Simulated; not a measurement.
# The cost of calculations on Al36CN34

The system is a supercell of composition Al36CN34 with a charge of +2 per cell. A run at the HSE06 level (71 atoms, 1×1×1 shifted k mesh) needed 34 s, on 8 threads of an Intel Xeon 6975P-C (Granite Rapids), building on an earlier run. Every run below took under a minute.

Cell: 71 atoms, edges of 9.389, 9.389 and 10.035 Å, angles of 90°, 90° and 120°, 10.79 Å³ per atom. Single points with forces, computed with an electronic-structure code. Settings: no spin polarisation. Each one ran with 8 threads of an Intel Xeon 6975P-C (Granite Rapids).
- PBE (plane waves to 420 eV with PAW (an earlier set); 2×2×2 shifted mesh; started from an earlier run; also populations and analysis of states): 11 s; gap 1.41 eV, largest force 0.089 eV/Å
- r²SCAN (plane waves to 500 eV with PAW (an earlier set); 1×1×1 shifted mesh): 5.6 s; gap 1.88 eV, largest force 0.163 eV/Å
- HSE06 (plane waves to 420 eV with PAW (an earlier set); 1×1×1 shifted mesh; started from an earlier run; also populations and analysis of states): 34 s; gap 2.53 eV, largest force 0.298 eV/Å

No ratio to PBE is drawn for r²SCAN or HSE06, since the runs differ in settings.

The HSE06 run was launched with `dft run input.yaml --threads 8 --pin off --max-ram 19783MiB --backend cpu --events-out ev --progress --plain --runs-dir out`.

Times are wall-clock times, each measured once on a host shared with other jobs, which makes it rough. The times of the program are those of a development build of December 2026. Gaps lie between the cell's highest filled and lowest empty level on the k mesh. The 1×1×1 mesh is coarse, and a denser one would cost more. Results belong to these settings; their convergence is not shown here.
